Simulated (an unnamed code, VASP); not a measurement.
# What PBE and HSE06 cost for LaTlS2

The system is a crystal of composition LaTlS2. A run at the HSE06 level (4 atoms, 4×4×4 k mesh) took 52 min in VASP, with 1 MPI rank on an AMD EPYC (Zen 5).

Cell: 4 atoms, space group P4/mmm, edges of 4.282, 4.282 and 5.941 Å, angles of 90°, 27.23 Å³ per atom. Single points with forces and stress, computed with VASP 6.6.1. Settings: a 4×4×4 k mesh; no spin polarisation. Hardware for each run: 1 MPI rank on an AMD EPYC (Zen 5).

| Method | Basis | Gap (eV) | Pressure (GPa) | Wall time |
| --- | --- | --- | --- | --- |
| PBE | PAW (La, S, Tl_d), 500 eV | none | 0.1 | 36 s |
| r²SCAN | PAW (La, S, Tl_d), 550 eV | none | −0.2 | 3.6 min |
| HSE06 | PAW (La, S, Tl_d), 400 eV | none | −0.6 | 52 min |

No ratio to PBE is drawn for r²SCAN or HSE06, since the runs differ in settings. The times of r²SCAN and HSE06 include a first step with PBE, which took 40 s and 23 s.

Starting cell: 4 atoms, space group P4/mmm, edges of 4.190, 4.190 and 5.864 Å, angles of 90°, 25.74 Å³ per atom. Relaxation of cell and atoms, run with the unnamed code. Further output: fields on a grid. Settings: plane waves to 500 eV with PAW; a 6×6×4 k mesh; no spin polarisation; r²SCAN+rVV10. Result: relaxed volume 26.70 Å³/atom, no gap.

Each step of the HSE06 run was launched with `mpirun -np 1 vasp_std > vasp.out`.

Times are wall-clock times, each measured once on a shared host, where other jobs can slow it. Results belong to these settings; their convergence is not shown here.
